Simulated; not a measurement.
# Timings for SiTeO2: r²SCAN and PBE0

SiTeO2 (SMILES O=[Si]1O[Te]1) has 4 atoms, and is taken here as neutral and with spin multiplicity 3, which need not be its ground state. A run at the PBE0/def2-TZVPD level (182 basis functions) needed 14 s, on 1 thread of an Arm Neoverse V2.

Neighbour distances: Si–Te 2.40 Å, Te–O 2.20 Å, Si–O 1.52 to 1.62 Å. Single point, run with an electronic-structure code. Settings: def2-TZVPD (182 functions); unrestricted; core potential. PBE0 took 14 s on 1 thread of an Arm Neoverse V2. Result: energy −707.76473 hartree.

Another geometry was used too. Neighbour distances: Si–Te 2.50 Å, Te–O 2.28 Å, Si–O 1.50 to 1.55 Å. Single point, computed with an electronic-structure code. Settings: def2-SVP (72 functions); unrestricted; no search from other starts; core potential. r²SCAN-D4 took 3.9 s on 1 thread of an Arm Neoverse V2. Result: energy −707.73318 hartree.

The PBE0/def2-TZVPD run was launched with `dft run input.yaml --threads 1 --pin off --max-ram 2610MiB --events-out events.jsonl --progress --plain --runs-dir runs`.

Each time is the wall time of a single run on a host shared with other jobs, which makes it rough. The times of the program are those of a development build of December 2026. Unless noted, its times include a search for a lower state from other starts. Results belong to these settings; their convergence is not shown here.
